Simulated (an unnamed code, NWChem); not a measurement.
The cost of calculations on Si2H4OCl2

Si2H4OCl2 has 9 atoms, and is taken here as neutral and with spin multiplicity 1. A run at the CCSD(T)/def2-TZVPP level (255 basis functions) needed 43 s in the unnamed code, on 8 threads of an Intel Xeon Platinum 8259CL (Cascade Lake).

Neighbour distances: Si–Cl 2.04 Å, Si–O 1.61 to 1.65 Å, Si–H 1.47 to 1.48 Å. The geometry need not be a minimum. Single points, computed with the unnamed code. Each run used 8 threads of an Intel Xeon Platinum 8259CL (Cascade Lake).

Method     Basis                       Energy (hartree)  Correlation energy (hartree)  HOMO–LUMO gap (eV)  Wall time  Notes
LDA        def2-TZVPP (255 functions)  −1571.43571       –                             –                   0.90 s
PBE-D4     def2-TZVPP (255 functions)  −1576.53419       –                             –                   1.3 s
B97M-V     def2-TZVPP (255 functions)  −1576.88653       –                             –                   3.9 s
r²SCAN-D4  def2-TZVPP (255 functions)  −1577.14764       –                             –                   2.3 s
HF         STO-3G (45 functions)       −1556.70078       –                             –                   0.15 s
B3LYP-D4   def2-TZVPP (255 functions)  −1577.38232       –                             –                   1.9 s
PBE0-D4    def2-TZVPP (255 functions)  −1576.67060       –                             9.07                2.1 s
ωB97M-V    def2-TZVPP (255 functions)  −1577.18480       –                             –                   4.7 s
PBE-QIDH   def2-TZVPP (255 functions)  −1576.32398       –                             –                   3.3 s      21 frozen orbitals
MP2        def2-QZVPP (457 functions)  −1575.33115       −0.92793                      –                   11 s       21 frozen orbitals
RPA@PBE    def2-TZVPP (255 functions)  −1575.71057       −1.42598                      –                   2.7 s      21 frozen orbitals
CCSD(T)    def2-TZVPP (255 functions)  −1575.29869       −0.94386                      –                   43 s       21 frozen orbitals

At the same numerical settings on the same kind of machine, PBE-QIDH/def2-TZVPP took about 2.5 times as long as PBE-D4/def2-TZVPP, RPA@PBE/def2-TZVPP about 2.0 times and CCSD(T)/def2-TZVPP about 33 times. No ratio to PBE-D4/def2-TZVPP is drawn for MP2/def2-QZVPP, since the runs differ in settings.

Neighbour distances: Si–Cl 2.04 Å, Si–O 1.61 to 1.65 Å, Si–H 1.47 to 1.48 Å. Single points, computed with NWChem 7.3.0. Each one ran with 1 thread of an Intel Xeon Platinum 8375C (Ice Lake).

Method  Basis                  Energy (hartree)  Correlation energy (hartree)  HOMO–LUMO gap (eV)  Dipole (D)  Notes
HF      3-21G (69 functions)   −1566.32586       –                             16.52               2.41        also forces
B3LYP   6-31G* (99 functions)  −1577.18828       –                             8.76                1.58        Cartesian functions; also forces
MP2     6-31G* (94 functions)  −1574.75853       −0.58108                      –                   –           21 frozen orbitals; also forces
CCSD    3-21G (69 functions)   −1566.66630       −0.34043                      –                   –           21 frozen orbitals

No ratio to HF/3-21G is drawn for B3LYP/6-31G*, MP2/6-31G* or CCSD/3-21G, since the runs differ in settings.

The CCSD(T)/def2-TZVPP run was launched with:
    dft run in.yaml --threads 8 --pin off --events-out ev --progress --plain --max-ram 19148MiB

Times are wall-clock times, each measured once on a shared host, where other jobs can slow it. The unnamed code was a development build of December 2026, and later builds may differ in speed. Unless noted, its times include a search for a lower state from other starts. Results belong to these settings; their convergence is not shown here.
